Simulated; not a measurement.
# Mn3Al5 at 2 levels of theory: results, times and hardware

The system is a crystal of composition Mn3Al5. A relaxation of cell and atoms at the r²SCAN level (8 atoms, 10×10×6 k mesh) took 4.4 min, on 2 threads of an Intel Xeon 6975P-C (Granite Rapids).

Starting cell: 8 atoms, space group Pmmm, edges of 3.748, 3.864 and 7.752 Å, angles of 90°, 14.03 Å³ per atom. Relaxation of cell and atoms, run with an electronic-structure code. Further output: populations. Settings: plane waves to 500 eV with PAW; a 10×10×6 k mesh; spin-polarised. r²SCAN took 4.4 min on 2 threads of an Intel Xeon 6975P-C (Granite Rapids). Result: relaxed volume 13.98 Å³/atom, no gap, net moment 8.33 μB.

Starting cell: 8 atoms, space group Pmmm, edges of 3.732, 3.844 and 7.735 Å, angles of 90°, 13.87 Å³ per atom. Relaxation of cell and atoms, computed with an electronic-structure code. Further output: populations. Settings: plane waves to 420 eV with PAW; a 10×10×6 k mesh; spin-polarised. PBEsol took 5.4 min on 2 threads of an Arm Neoverse V1. Result: relaxed volume 13.41 Å³/atom, no gap, net moment 6.97 μB.

The r²SCAN run was launched with `dft run input.yaml --threads 2 --pin off --max-ram 5120MiB --backend cpu --events-out ev --progress --plain --runs-dir out`.

Times are wall-clock times, each measured once on a shared host, where other jobs can slow it. The program was a development build of December 2026, and later builds may differ in speed. With spin, its times can include a search for a lower state. Some runs may not have reached the lowest state. Results belong to these settings; their convergence is not shown here.
